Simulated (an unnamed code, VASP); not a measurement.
# The cost of calculations on Cd2ZnTe3

The system is a crystal of composition Cd2ZnTe3. A run at the r²SCAN level (6 atoms, 12×12×4 k mesh) finished in 14 min in the unnamed code, on 1 thread of an Arm Neoverse V2.

Cell: 6 atoms, space group P3m1, edges of 4.571, 4.571 and 11.257 Å, angles of 90°, 90° and 120°, 33.96 Å³ per atom. Single points with forces, stress, bands on a path, DOS, Bader charges and populations, computed with the unnamed code. Settings: a 12×12×4 k mesh; no spin polarisation. Each run used 1 thread of an Arm Neoverse V2.

| Method | Basis | Gap (eV) | Pressure (GPa) | Largest force (eV/Å) | Wall time | Notes |
| --- | --- | --- | --- | --- | --- | --- |
| PBE | PAW, 420 eV | 0.58 | 0.0 | 0.003 | 8.4 min |  |
| r²SCAN | PAW, 500 eV | 1.08 | −1.2 | 0.032 | 14 min | also fields on a grid |

No cost ratio is given, since the runs differ in settings.

Starting cell: 6 atoms, space group P3m1, edges of 4.484, 4.484 and 11.038 Å, angles of 90°, 90° and 120°, 32.03 Å³ per atom. Relaxation of cell and atoms, computed with VASP 6.6.1. Settings: plane waves to 600 eV with PAW (Cd, Te, Zn); a 6×6×2 k mesh; no spin polarisation; r²SCAN+rVV10. Result: relaxed volume 32.53 Å³/atom, gap 1.16 eV.

The r²SCAN run was launched with `dft run input.yaml --threads 1 --pin off --max-ram 2560MiB --backend cpu --events-out ev --progress --plain --runs-dir out`.

Each time is the wall time of a single run on a shared host, where other jobs can slow it. The times of the unnamed code are those of a development build of December 2026. Gaps are read on the k mesh, which can miss the band edges. Results belong to these settings; their convergence is not shown here.
